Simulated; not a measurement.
# What r²SCAN and CCSD(T) cost for CH2AlCuN

CH2AlCuN (SMILES C=[N+]1[Al+][Cu-]1) has 6 atoms, and is taken here with a charge of +1 and with spin multiplicity 1. A run at the CCSD(T)/def2-TZVP level (156 basis functions) took 15 s, on 2 threads of an Intel Xeon 6975P-C (Granite Rapids).

Neighbour distances include: Cu–Al 2.39 Å, Cu–N 2.09 Å, Al–N 1.82 Å, C–N 1.26 Å. Single points, run with an electronic-structure code. Each run used 2 threads of an Intel Xeon 6975P-C (Granite Rapids).

| Method | Basis | Energy (hartree) | HOMO–LUMO gap (eV) | Wall time | Notes |
| --- | --- | --- | --- | --- | --- |
| r²SCAN-D4 | def2-SVP (87 functions) | −1976.27299 | 2.47 | 0.90 s | no search from other starts |
| HF | STO-3G (39 functions) | −1951.46418 | – | 0.82 s |  |

No ratio is drawn from the two times, since the runs differ in settings.

Another geometry was used too. Neighbour distances include: Cu–Al 3.01 Å, Cu–N 1.91 Å, Al–N 1.96 Å, C–N 1.28 Å. Single point, run with an electronic-structure code. Settings: def2-TZVP (156 functions). CCSD(T) (12 frozen orbitals) took 15 s on 2 threads of an Intel Xeon 6975P-C (Granite Rapids). Result: energy −1975.19441 hartree, correlation energy −1.02752 hartree.

The CCSD(T)/def2-TZVP run was launched with `dft run input.yaml --threads 2 --pin off --max-ram 4350MiB --events-out events.jsonl --progress --plain --runs-dir runs`.

Each time is the wall time of a single run on a shared host, where other jobs can slow it. The program was a development build of December 2026, and later builds may differ in speed. Unless noted, its times include a search for a lower state from other starts. Results belong to these settings; their convergence is not shown here.
